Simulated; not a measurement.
How long does CCSDT(Q) take for BGeNH?

BGeNH has 4 atoms, and is taken here with a charge of +1 and with spin multiplicity 1. A run at the CCSDT(Q)/cc-pVDZ level (60 basis functions) needed 12 s, on 1 thread of an Arm Neoverse V2. Every run below took under a minute.

Neighbour distances: Ge–N 1.85 Å, B–Ge 2.22 Å, B–N 1.31 Å, B–H 1.18 Å. Single points, computed with an electronic-structure code. Each run used 1 thread of an Arm Neoverse V2.

Method         Basis                   Energy (hartree)  Correlation energy (hartree)  HOMO–LUMO gap (eV)  Wall time  Notes
LDA            cc-pVDZ (60 functions)  −2152.97622       –                             –                   0.51 s
PBE            cc-pVDZ (60 functions)  −2156.45537       –                             3.40                0.75 s
r²SCAN         cc-pVDZ (60 functions)  −2156.80601       –                             –                   2.1 s
HF             6-31G (49 functions)    −2154.40669       –                             10.88               0.54 s
B3LYP          cc-pVDZ (60 functions)  −2156.92041       –                             –                   1.4 s
PBE0           cc-pVDZ (60 functions)  −2156.50564       –                             5.39                1.4 s
ωB97M-V        cc-pVDZ (60 functions)  −2156.73687       –                             9.72                4.9 s
PBE-QIDH       cc-pVDZ (60 functions)  −2156.08780       –                             –                   2.3 s      16 frozen orbitals
MP2            cc-pVDZ (60 functions)  −2155.09306       −0.32142                      –                   0.54 s     11 frozen orbitals; no search from other starts
RPA@PBE        cc-pVDZ (60 functions)  −2155.23200       −0.49470                      –                   1.9 s      16 frozen orbitals
MRCISD+Q(8,8)  cc-pVDZ (60 functions)  −2155.10882       –                             –                   12 s       frozen core
CCSD(T)        cc-pVDZ (60 functions)  −2155.10865       −0.33701                      –                   1.3 s      16 frozen orbitals
BCCD(T)        cc-pVDZ (60 functions)  −2155.10879       −0.33715                      –                   1.4 s      16 frozen orbitals
CCSDT(Q)       cc-pVDZ (60 functions)  −2155.11099       −0.33934                      –                   12 s       16 frozen orbitals

With matching settings and hardware, MRCISD+Q(8,8)/cc-pVDZ took about 5.8 times as long as r²SCAN/cc-pVDZ, CCSD(T)/cc-pVDZ about 0.62 times and CCSDT(Q)/cc-pVDZ about 5.5 times. A ratio under one can come from fewer iterations or a quieter host. No ratio to r²SCAN/cc-pVDZ is drawn for MP2/cc-pVDZ, since the runs differ in settings. CCSDT(Q)/cc-pVDZ lies 2.34 millihartree below CCSD(T)/cc-pVDZ.

The CCSDT(Q)/cc-pVDZ run was launched with:
    dft run in.yaml --threads 1 --pin off --events-out ev --progress --plain --max-ram 2393MiB

Times are wall-clock times, each measured once on a shared host, where other jobs can slow it. The program was a development build of December 2026, and later builds may differ in speed. Unless noted, its times include a search for a lower state from other starts. Results belong to these settings; their convergence is not shown here.
